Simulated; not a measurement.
# How long does r²SCAN take for ZnBSiNH5?

ZnBSiNH5 has 9 atoms, and is taken here with a charge of +1 and with spin multiplicity 1. A run at the r²SCAN-D4/def2-SVP level (102 basis functions) finished in 2.4 s, on 2 threads of an Arm Neoverse V2. Every run below took under ten seconds.

Neighbour distances include: Zn–B 2.09 Å, Si–N 1.69 Å, B–Si 1.95 Å, Si–H 1.47 Å. Single points, computed with an electronic-structure code. Each one ran with 2 threads of an Arm Neoverse V2.

| Method | Basis | Energy (hartree) | HOMO–LUMO gap (eV) | Wall time | Notes |
| --- | --- | --- | --- | --- | --- |
| r²SCAN-D4 | def2-SVP (102 functions) | −2150.73841 | 3.80 | 2.4 s | no search from other starts |
| HF | STO-3G (42 functions) | −2123.76873 | – | 1.0 s |  |

No cost ratio is given, since the runs differ in settings.

The r²SCAN-D4/def2-SVP run was launched with `dft run input.yaml --threads 2 --pin off --max-ram 4350MiB --events-out events.jsonl --progress --plain --runs-dir runs`.

Each time is the wall time of a single run on a shared host, where other jobs can slow it. The times of the program are those of a development build of December 2026. Unless noted, its times include a search for a lower state from other starts. The results hold for the settings shown, and need not be converged.
